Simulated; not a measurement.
# Zn2H2Cl2 at 3 levels of theory: results, times and hardware

Zn2H2Cl2 has 6 atoms, and is taken here with a charge of +1 and with spin multiplicity 2. A run at the PBE0-D4/def2-TZVP level (182 basis functions) took 6.5 s, on 4 threads of an Arm Neoverse V2, building on an earlier run. Every run below took under a minute.

Neighbour distances: Zn–Cl 2.33 Å, Zn–H 1.53 Å. Single points, run with an electronic-structure code. Settings: def2-TZVP (182 functions); unrestricted; no search from other starts; started from an earlier run. Each run used 4 threads of an Arm Neoverse V2.
- PBE-D4: 3.9 s; energy −4479.26019 hartree
- r²SCAN-D4: 11 s; energy −4480.08264 hartree
- PBE0-D4: 6.5 s; energy −4479.35952 hartree

No ratio to PBE-D4 is drawn for r²SCAN-D4 or PBE0-D4, because of a start from an earlier run.

The PBE0-D4 run was launched with `dft run in.yaml --threads 4 --pin off --events-out ev --progress --plain --max-ram 3916MiB`.

Times are wall-clock times, each measured once on a host shared with other jobs, which makes it rough. The program was a development build of December 2026, and later builds may differ in speed. The results hold for the settings shown, and need not be converged.
